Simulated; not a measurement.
What HF and r²SCAN cost for Si2H5O2

Si2H5O2 has 9 atoms, and is taken here with a charge of +1 and with spin multiplicity 1. A run at the r²SCAN-D4/def2-SVP level (89 basis functions) finished in 4.2 s, on 1 thread of an Intel Xeon at 2.5 GHz (Skylake/Cascade Lake). Every run below took under ten seconds.

Neighbour distances: Si–O 1.53 to 1.75 Å, Si–H 1.45 Å, O–H 0.95 Å. No bond of normal length joins Si2H3O2, H and H, which come within 0.80 Å. Single points, computed with an electronic-structure code. Each one ran with 1 thread of an Intel Xeon at 2.5 GHz (Skylake/Cascade Lake).

Method     Basis                    Energy (hartree)  HOMO–LUMO gap (eV)  Wall time  Notes
r²SCAN-D4  def2-SVP (89 functions)  −731.78072        3.78                4.2 s      no search from other starts
HF         STO-3G (33 functions)    −721.65441        –                   0.51 s

No ratio is drawn from the two times, since the runs differ in settings.

The r²SCAN-D4/def2-SVP run was launched with:
    dft run input.yaml --threads 1 --pin off --max-ram 2610MiB --events-out events.jsonl --progress --plain --runs-dir runs

Each time is the wall time of a single run on a host shared with other jobs, which makes it rough. The program was a development build of December 2026, and later builds may differ in speed. Unless noted, its times include a search for a lower state from other starts. The results hold for the settings shown, and need not be converged.
